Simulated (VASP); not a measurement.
# What PBE and HSE06 cost for GaSbCl

The system is a slab of composition GaSbCl. A run at the HSE06-D3(BJ) level (3 atoms, 6×6×1 k mesh) finished in 70 min in VASP, with 4 MPI ranks on an Intel Xeon Platinum 8488C (Sapphire Rapids).

Cell: 3 atoms, edges of 4.349, 4.349 and 16.205 Å, angles of 90°, 90° and 120°. Single points with forces, stress and populations, computed with VASP 6.6.1. Settings: plane waves to 400 eV with PAW (Cl, Ga_d, Sb); a 6×6×1 k mesh; spin-polarised.

| Method | Gap (eV) | Largest force (eV/Å) | Net moment (μB) | Wall time | Hardware | Notes |
| --- | --- | --- | --- | --- | --- | --- |
| PBE-D3(BJ) | 0.04 | 0.616 | 0.98 | 4.7 min | 1 MPI rank, Intel Xeon (Emerald Rapids) |  |
| HSE06-D3(BJ) | 0.82 | 0.734 | 1.00 | 70 min | 4 MPI ranks, Intel Xeon Platinum 8488C (Sapphire Rapids) | also fields on a grid |

No cost ratio is given, since the runs differ in hardware and settings. From PBE-D3(BJ) to HSE06-D3(BJ) the gap goes from 0.04 to 0.82 eV. The forces show that the atoms are well away from equilibrium. The time of HSE06-D3(BJ) includes a first step with PBE, which took 76 s.

Each step of the HSE06-D3(BJ) run was launched with `mpirun -np 4 vasp_std > vasp.out`.

Times are wall-clock times, each measured once on a host shared with other jobs, which makes it rough. Gaps lie between the cell's highest filled and lowest empty level on the k mesh. Results belong to these settings; their convergence is not shown here.
